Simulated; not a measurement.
# C3H4Ga: results and run times by method

C3H4Ga (SMILES [Ga][CH]1[CH]C1) has 8 atoms, and is taken here as neutral and with spin multiplicity 2. A run at the r²SCAN-D4/def2-SVP level (94 basis functions) took 5.4 s, on 2 threads of an Intel Xeon at 2.5 GHz (Skylake/Cascade Lake).

Neighbour distances: Ga–C 2.14 Å, C–C 1.45 to 1.54 Å, C–H 1.08 to 1.11 Å. Single points, computed with an electronic-structure code. Settings: unrestricted. Each run used 2 threads of an Intel Xeon at 2.5 GHz (Skylake/Cascade Lake).
- r²SCAN-D4 (def2-SVP, 94 functions; no search from other starts): 5.4 s; energy −2041.03834 hartree
- HF (STO-3G, 37 functions): 13 s; energy −2015.38262 hartree

No ratio is drawn from the two times, since the runs differ in settings. ⟨S²⟩ of the unrestricted determinant reaches 1.71, against 0.75 for a pure spin state.

The r²SCAN-D4/def2-SVP run was launched with `dft run input.yaml --threads 2 --pin off --max-ram 4350MiB --events-out events.jsonl --progress --plain --runs-dir runs`.

Times are wall-clock times, each measured once on a shared host, where other jobs can slow it. The program was a development build of December 2026, and later builds may differ in speed. Unless noted, its times include a search for a lower state from other starts. Results belong to these settings; their convergence is not shown here.
